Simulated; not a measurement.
# How long does PBE0 take for WN2H2Cl2?

WN2H2Cl2 has 7 atoms, and is taken here with a charge of −1 and with spin multiplicity 2. A run at the PBE0-D4/def2-TZVPD level (227 basis functions) finished in 11 s, on 4 threads of an Arm Neoverse V2, building on an earlier run. Every run below took under a minute.

Neighbour distances: W–Cl 2.30 Å, W–N 1.76 Å, N–H 1.02 Å. Single points, computed with an electronic-structure code. Settings: def2-TZVPD (227 functions); unrestricted; no search from other starts; core potential; started from an earlier run. Each one ran with 4 threads of an Arm Neoverse V2.
- PBE-D4: 7.0 s; energy −1098.04273 hartree
- r²SCAN-D4: 13 s; energy −1098.40947 hartree
- PBE0-D4: 11 s; energy −1098.05023 hartree

No ratio to PBE-D4 is drawn for r²SCAN-D4 or PBE0-D4, because of a start from an earlier run. The highest filled level lies above zero in at least one run, where the extra charge is then held only by the finite basis.

The PBE0-D4 run was launched with `dft run in.yaml --threads 4 --pin off --events-out ev --progress --plain --max-ram 3916MiB`.

Times are wall-clock times, each measured once on a shared host, where other jobs can slow it. The program was a development build of December 2026, and later builds may differ in speed. Results belong to these settings; their convergence is not shown here.
